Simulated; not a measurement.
What PBEsol and r²SCAN cost for AuZnBr3

The system is a crystal of composition AuZnBr3. A relaxation of cell and atoms at the r²SCAN+rVV10 level (10 atoms, 4×4×4 k mesh) took 63 s, on 4 threads of an Intel Xeon 6975P-C (Granite Rapids).

Starting cell: 10 atoms, space group R-3, edges of 7.503 Å, angles of 53.4°, 25.27 Å³ per atom. Relaxation of cell and atoms, run with an electronic-structure code. Further output: fields on a grid. Settings: plane waves to 500 eV with PAW; a 4×4×4 k mesh; no spin polarisation. r²SCAN+rVV10 took 63 s on 4 threads of an Intel Xeon 6975P-C (Granite Rapids). Result: relaxed volume 24.85 Å³/atom, gap 1.85 eV.

Starting cell: 10 atoms, space group R-3, edges of 7.928 Å, angles of 53°, 29.49 Å³ per atom. Relaxation of cell and atoms, computed with an electronic-structure code. Settings: plane waves to 420 eV with PAW; a 4×4×4 k mesh; no spin polarisation. PBEsol took 34 s on 4 threads of an Intel Xeon 6975P-C (Granite Rapids). Result: relaxed volume 25.27 Å³/atom, gap 1.35 eV.

The r²SCAN+rVV10 run was launched with:
    dft run input.yaml --threads 4 --pin off --max-ram 4608MiB --backend cpu --events-out ev --progress --plain --runs-dir out

Times are wall-clock times, each measured once on a host shared with other jobs, which makes it rough. The program was a development build of December 2026, and later builds may differ in speed. Gaps are read on the k mesh, which can miss the band edges. The results hold for the settings shown, and need not be converged.
